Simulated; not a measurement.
# The cost of calculations on ZrS2

The system is a periodic cell of composition ZrS2. A relaxation of cell and atoms at the r²SCAN+rVV10 level (6 atoms, 6×6×4 k mesh) needed 84 s, on 2 threads of an Arm Neoverse V1.

Starting cell: 6 atoms, edges of 5.044, 5.044 and 6.486 Å, angles of 112.8°, 112.8° and 90°, 22.99 Å³ per atom. Relaxation of cell and atoms, computed with an electronic-structure code. Settings: plane waves to 500 eV with PAW; a 6×6×4 k mesh; no spin polarisation. r²SCAN+rVV10 took 84 s on 2 threads of an Arm Neoverse V1. Result: relaxed volume 23.59 Å³/atom, gap 0.56 eV.

Starting cell: 6 atoms, space group C2/c, edges of 4.845, 4.845 and 6.928 Å, angles of 109.9°, 109.9° and 90°, 23.76 Å³ per atom. Relaxation of cell and atoms, run with an electronic-structure code. Further output: fields on a grid. Settings: plane waves to 420 eV with PAW; a 6×6×4 k mesh; no spin polarisation. PBEsol took 45 s on 2 threads of an Arm Neoverse V1. Result: relaxed volume 22.99 Å³/atom, gap 0.15 eV.

The r²SCAN+rVV10 run was launched with `dft run input.yaml --threads 2 --pin off --max-ram 2211MiB --backend cpu --events-out ev --progress --plain --runs-dir out`.

Times are wall-clock times, each measured once on a host shared with other jobs, which makes it rough. The program was a development build of December 2026, and later builds may differ in speed. Gaps are read on the k mesh, which can miss the band edges. The results hold for the settings shown, and need not be converged.
